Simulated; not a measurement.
# CH6N2Na: results and run times by method

CH6N2Na has 10 atoms, and is taken here with a charge of +1 and with spin multiplicity 1. A run at the r²SCAN-D4/def2-SVP level (87 basis functions) took 1.4 s, on 2 threads of an Intel Xeon Platinum 8488C (Sapphire Rapids).

Neighbour distances: Na–N 2.20 Å, C–N 1.29 Å, N–H 1.01 to 1.02 Å, C–H 1.08 to 1.09 Å. No bond of normal length joins CH3NNa and NH3, which come within 2.01 Å. Single points, computed with an electronic-structure code. Each one ran with 2 threads of an Intel Xeon Platinum 8488C (Sapphire Rapids).

| Method | Basis | Energy (hartree) | Wall time | Notes |
| --- | --- | --- | --- | --- |
| r²SCAN-D4 | def2-SVP (87 functions) | −313.02653 | 1.4 s | no search from other starts |
| HF | STO-3G (30 functions) | −308.12191 | 0.18 s |  |

No cost ratio is given, since the runs differ in settings.

The r²SCAN-D4/def2-SVP run was launched with `dft run input.yaml --threads 2 --pin off --max-ram 4350MiB --events-out events.jsonl --progress --plain --runs-dir runs`.

Times are wall-clock times, each measured once on a host shared with other jobs, which makes it rough. The times of the program are those of a development build of December 2026. Unless noted, its times include a search for a lower state from other starts. Results belong to these settings; their convergence is not shown here.
